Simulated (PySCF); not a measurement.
# How long does PBE0 take for C2H11N2Si2?

C2H11N2Si2 (SMILES CN(C)[SiH2][N-][SiH3]) has 17 atoms, and is taken here with a charge of −1 and with spin multiplicity 1. An NMR calculation at the PBE0/pcSseg-1 level (171 basis functions) took 21 s in PySCF, on 1 thread of an Arm Neoverse V2. Every run below took under a minute.

Neighbour distances: Si–N 1.67 to 1.76 Å, C–N 1.43 Å, Si–H 1.49 to 1.50 Å, C–H 1.09 to 1.10 Å. NMR calculations with field gradients, computed with PySCF 2.14.0 (with in-house routines). Settings: density fitting. Each one ran with 1 thread of an Arm Neoverse V2.

| Method | Basis | Mean C shielding (ppm) | Mean H shielding (ppm) | HOMO–LUMO gap (eV) | Wall time | Notes |
| --- | --- | --- | --- | --- | --- | --- |
| revPBE | 6-311G** (190 functions) | 144.3 | 27.97 | 4.81 | 22 s | continuum solvent, dichloromethane; also a triplet excitation |
| PBE0 | pcSseg-1 (171 functions) | 143.3 | 27.91 | 6.39 | 21 s |  |

No ratio is drawn from the two times, since the runs differ in settings.

Times are wall-clock times, each measured once on a host shared with other jobs, which makes it rough. The results hold for the settings shown, and need not be converged.
